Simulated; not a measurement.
# What BLYP and CCSD(T) cost for C2H4AsN

C2H4AsN (SMILES N=C1C[AsH]1) has 8 atoms, and is taken here as neutral and with spin multiplicity 1. A run at the CCSD(T)/def2-TZVPP level (197 basis functions) took 2.3 min, on 2 threads of an Arm Neoverse V1. Every run below took under five minutes.

Neighbour distances include: C–As 1.96 to 2.03 Å, C–N 1.25 Å, C–C 1.45 Å, As–H 1.52 Å. Single points, run with an electronic-structure code. Hardware for each run: 2 threads of an Arm Neoverse V1.

| Method | Basis | Energy (hartree) | Correlation energy (hartree) | HOMO–LUMO gap (eV) | Dipole (D) | Wall time | Notes |
| --- | --- | --- | --- | --- | --- | --- | --- |
| BLYP-D4 | def2-TZVPP (197 functions) | −2369.24699 | – | 3.85 | – | 3.1 s |  |
| revPBE-D4 | def2-TZVPP (197 functions) | −2369.04280 | – | 3.86 | – | 2.9 s |  |
| B97M-V | def2-TZVPP (197 functions) | −2368.81167 | – | 4.47 | – | 13 s |  |
| r²SCAN-D4 | def2-TZVPP (197 functions) | −2369.14698 | – | 4.28 | 2.44 | 7.0 s | also forces |
| HF | aug-cc-pVTZ (289 functions) | −2386.23994 | – | – | – | 6.0 s | scalar-relativistic |
| HSE06-D4 | def2-TZVPP (197 functions) | −2368.80025 | – | 5.29 | – | 5.0 s |  |
| PBE0-D4 | def2-TZVPP (197 functions) | −2368.80595 | – | 6.07 | – | 4.4 s |  |
| r²SCANh-D4 | def2-TZVPP (197 functions) | −2369.13254 | – | 5.11 | – | 8.5 s |  |
| B2PLYP | def2-TZVPP (197 functions) | −2368.74463 | – | – | – | 9.5 s | 12 frozen orbitals |
| MP2 | def2-QZVPP (380 functions) | −2367.84962 | −1.11332 | – | – | 39 s | 12 frozen orbitals |
| RPA@PBE | def2-TZVPP (197 functions) | −2367.88058 | −1.24724 | – | – | 9.0 s | 12 frozen orbitals |
| CCSD(T) | def2-TZVPP (197 functions) | −2367.53799 | −0.85240 | – | – | 2.3 min | 12 frozen orbitals |

At the same numerical settings on the same kind of machine, B2PLYP/def2-TZVPP took about 3.1 times as long as BLYP-D4/def2-TZVPP, RPA@PBE/def2-TZVPP about 2.9 times and CCSD(T)/def2-TZVPP about 45 times. No ratio to BLYP-D4/def2-TZVPP is drawn for r²SCAN-D4/def2-TZVPP or MP2/def2-QZVPP, since the runs differ in settings.

The CCSD(T)/def2-TZVPP run was launched with `dft run in.yaml --threads 2 --pin off --events-out ev --progress --plain --max-ram 4352MiB`.

Each time is the wall time of a single run on a shared host, where other jobs can slow it. The times of the program are those of a development build of December 2026. Unless noted, its times include a search for a lower state from other starts. Results belong to these settings; their convergence is not shown here.
